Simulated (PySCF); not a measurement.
# The cost of calculations on C6H6O2

C6H6O2 (SMILES O=CC=CC=CC=O) has 14 atoms, and is taken here as neutral and with spin multiplicity 1. An NMR calculation at the B3LYP/pcSseg-1 level (166 basis functions) took 32 s in PySCF, on 1 thread of an Arm Neoverse N1. Every run below took under a minute.

Neighbour distances: C–O 1.21 Å, C–C 1.35 to 1.46 Å, C–H 1.08 to 1.11 Å. NMR calculation, computed with PySCF 2.14.0 (with in-house routines). Settings: pcSseg-1 (166 functions); density fitting; continuum solvent, tetrahydrofuran. B3LYP took 32 s on 1 thread of an Arm Neoverse N1. Result: mean C shielding 14.7 ppm, mean H shielding 23.57 ppm, HOMO–LUMO gap 4.16 eV.

Another geometry was used too. Neighbour distances: C–O 1.21 Å, C–C 1.35 to 1.47 Å, C–H 1.09 to 1.11 Å. Single point, computed with PySCF 2.14.0 (with in-house routines). Settings: 6-31+G* (156 functions); density fitting. B97-D took 32 s on 1 thread of an Arm Neoverse N1. Result: energy −382.37275 hartree, HOMO–LUMO gap 2.04 eV, dipole 1.18 D.

Each time is the wall time of a single run on a host shared with other jobs, which makes it rough. Results belong to these settings; their convergence is not shown here.
